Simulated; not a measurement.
# Timings for HfHSeF3: r²SCAN and PBE0

HfHSeF3 (SMILES [F][Hf]([F])([F])[SeH]) has 6 atoms, and is taken here as neutral and with spin multiplicity 3, which need not be its ground state. A run at the PBE0/def2-TZVPD level (229 basis functions) finished in 50 s, on 2 threads of an Arm Neoverse V1.

Neighbour distances: Hf–Se 2.57 Å, Hf–F 1.90 Å, Se–H 1.48 Å. Single point, run with an electronic-structure code. Settings: def2-TZVPD (229 functions); unrestricted; core potential. PBE0 took 50 s on 2 threads of an Arm Neoverse V1. Result: energy −2749.40594 hartree.

Another geometry was used too. Neighbour distances: Hf–Se 2.42 Å, Hf–F 1.83 to 1.84 Å, Se–H 1.44 Å. Single point, run with an electronic-structure code. Settings: def2-SVP (111 functions); unrestricted; no search from other starts; core potential. r²SCAN-D4 took 6.3 s on 2 threads of an Arm Neoverse V1. Result: energy −2749.18638 hartree.

The PBE0/def2-TZVPD run was launched with `dft run input.yaml --threads 2 --pin off --max-ram 5220MiB --events-out events.jsonl --progress --plain --runs-dir runs`.

Each time is the wall time of a single run on a host shared with other jobs, which makes it rough. The program was a development build of December 2026, and later builds may differ in speed. Unless noted, its times include a search for a lower state from other starts. Results belong to these settings; their convergence is not shown here.
